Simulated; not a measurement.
# The cost of calculations on WSCl2F2

WSCl2F2 (SMILES [F][W]([F])(=[S])([Cl])[Cl]) has 6 atoms, and is taken here as neutral and with spin multiplicity 3, which need not be its ground state. A run at the CCSD(T)/def2-SVP level (114 basis functions) took 76 s, on 2 threads of an Intel Xeon Platinum 8488C (Sapphire Rapids).

Neighbour distances: W–Cl 2.24 to 2.27 Å, W–S 2.29 Å, W–F 1.89 Å. Single points, computed with an electronic-structure code. Settings: unrestricted; core potential. Each one ran with 2 threads of an Intel Xeon Platinum 8488C (Sapphire Rapids).

| Method | Basis | Energy (hartree) | Correlation energy (hartree) | Wall time | Notes |
| --- | --- | --- | --- | --- | --- |
| MP2 | def2-TZVPP (244 functions) | −1583.58300 | −1.48172 | 70 s | 17 frozen orbitals |
| CCSD(T) | def2-SVP (114 functions) | −1582.48236 | −1.12140 | 76 s | 17 frozen orbitals |

No cost ratio is given, since the runs differ in settings.

Another geometry was used too. Neighbour distances: W–Cl 2.28 Å, W–S 2.09 Å, W–F 1.86 Å. Single point, computed with an electronic-structure code. Settings: def2-SVPD (162 functions); unrestricted; core potential. PBE0 took 26 s on 2 threads of an Intel Xeon Platinum 8488C (Sapphire Rapids). Result: energy −1584.32145 hartree.

The CCSD(T)/def2-SVP run was launched with `dft run input.yaml --threads 2 --pin off --max-ram 5220MiB --events-out events.jsonl --progress --plain --runs-dir runs`.

Times are wall-clock times, each measured once on a host shared with other jobs, which makes it rough. The program was a development build of December 2026, and later builds may differ in speed. Unless noted, its times include a search for a lower state from other starts. The results hold for the settings shown, and need not be converged.
